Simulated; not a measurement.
# How long does r²SCAN take for Sc2AgIn?

The system is a crystal of composition Sc2AgIn. A relaxation of cell and atoms at the r²SCAN level (4 atoms, 12×12×12 k mesh) finished in 85 s, on 1 thread of an Arm Neoverse V2. Every run below took under five minutes.

Starting cell: 4 atoms, space group Fm-3m, edges of 4.943 Å, angles of 60°, 21.35 Å³ per atom. Relaxations of cell and atoms, run with an electronic-structure code. Settings: a 12×12×12 k mesh; no spin polarisation.
- PBE (plane waves to 420 eV with PAW): 48 s on 1 thread of an Arm Neoverse V1; relaxed volume 21.63 Å³/atom, no gap
- r²SCAN (plane waves to 500 eV with PAW): 85 s on 1 thread of an Arm Neoverse V2; relaxed volume 21.28 Å³/atom, no gap

No ratio is drawn from the two times, since the runs differ in hardware and settings.

The r²SCAN run was launched with `dft run input.yaml --threads 1 --pin off --max-ram 2560MiB --backend cpu --events-out ev --progress --plain --runs-dir out`.

Times are wall-clock times, each measured once on a shared host, where other jobs can slow it. The times of the program are those of a development build of December 2026. The results hold for the settings shown, and need not be converged.
